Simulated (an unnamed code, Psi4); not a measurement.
# Timings for MoS2ClF: PBE, CCSD(T) and more

MoS2ClF (SMILES [F][Mo](=[S])(=[S])[Cl]) has 5 atoms, and is taken here as neutral and with spin multiplicity 1. A run at the CCSD(T)/def2-TZVPP level (213 basis functions) needed 60 s in the unnamed code, on 4 threads of an Intel Xeon Platinum 8488C (Sapphire Rapids).

Neighbour distances: Mo–Cl 2.23 Å, Mo–S 2.09 Å, Mo–F 1.83 Å. Single points, computed with the unnamed code. Settings: core potential. Each run used 4 threads of an Intel Xeon Platinum 8488C (Sapphire Rapids).

| Method | Basis | Energy (hartree) | Correlation energy (hartree) | HOMO–LUMO gap (eV) | Dipole (D) | Wall time | Notes |
| --- | --- | --- | --- | --- | --- | --- | --- |
| LDA | def2-TZVPP (213 functions) | −1419.99555 | – | 2.20 | – | 1.1 s |  |
| BLYP-D4 | def2-TZVPP (213 functions) | −1424.94035 | – | 2.20 | – | 1.5 s |  |
| B97M-V | def2-TZVPP (213 functions) | −1424.57910 | – | 2.55 | – | 5.5 s |  |
| r²SCAN-D4 | def2-TZVPP (213 functions) | −1424.85882 | – | 2.48 | 0.37 | 3.7 s | also forces |
| HSE06-D4 | def2-TZVPP (213 functions) | −1424.36352 | – | 3.23 | – | 3.5 s |  |
| LC-ωPBE | def2-TZVPP (213 functions) | −1424.47702 | – | 8.44 | – | 2.3 s |  |
| PBE0-D4 | def2-TZVPP (213 functions) | −1424.38936 | – | 3.99 | – | 3.8 s |  |
| PBE-QIDH | def2-TZVPP (213 functions) | −1424.06181 | – | – | – | 5.5 s | 16 frozen orbitals |
| MP2 | def2-QZVPP (348 functions) | −1423.30889 | −1.54310 | – | – | 36 s | 16 frozen orbitals |
| RPA@PBE | def2-TZVPP (213 functions) | −1423.66203 | −2.02745 | – | – | 3.8 s | 16 frozen orbitals |
| CCSD(T) | def2-TZVPP (213 functions) | −1423.16690 | −1.44594 | – | – | 60 s | 16 frozen orbitals |

On like hardware and at like settings, PBE-QIDH/def2-TZVPP took about 5.2 times as long as LDA/def2-TZVPP, RPA@PBE/def2-TZVPP about 3.6 times and CCSD(T)/def2-TZVPP about 57 times. No ratio to LDA/def2-TZVPP is drawn for r²SCAN-D4/def2-TZVPP or MP2/def2-QZVPP, since the runs differ in settings.

Neighbour distances: Mo–Cl 2.23 Å, Mo–S 2.09 Å, Mo–F 1.83 Å. Single points, computed with Psi4 1.11. Settings: density fitting; core potential. Hardware for each run: 2 threads of an AMD EPYC 7R43 (Zen 3).

| Method | Basis | Energy (hartree) | Correlation energy (hartree) | HOMO–LUMO gap (eV) | Dipole (D) | Notes |
| --- | --- | --- | --- | --- | --- | --- |
| PBE-D4 | def2-TZVPP (213 functions) | −1424.36975 | – | 2.24 | 0.37 |  |
| r²SCAN-D4 | def2-TZVPP (213 functions) | −1424.85879 | – | 2.48 | 0.37 |  |
| ωB97M-V | def2-TZVPP (213 functions) | −1424.72367 | – | 7.97 | 0.38 |  |
| MP2 | def2-QZVPP (348 functions) | −1423.30859 | −1.54290 | – | – | 16 frozen orbitals; density fitting for correlation |
| CCSD(T) | def2-TZVPP (213 functions) | −1423.16811 | −1.44726 | – | – | 16 frozen orbitals; density fitting for correlation |

No ratio to PBE-D4/def2-TZVPP is drawn for the higher levels, since the runs differ in settings.

The CCSD(T)/def2-TZVPP (unnamed code) run was launched with `dft run in.yaml --threads 4 --pin off --events-out ev --progress --plain --max-ram 10444MiB`.

Times are wall-clock times, each measured once on a host shared with other jobs, which makes it rough. The times of the unnamed code are those of a development build of December 2026. Unless noted, its times include a search for a lower state from other starts. The results hold for the settings shown, and need not be converged.
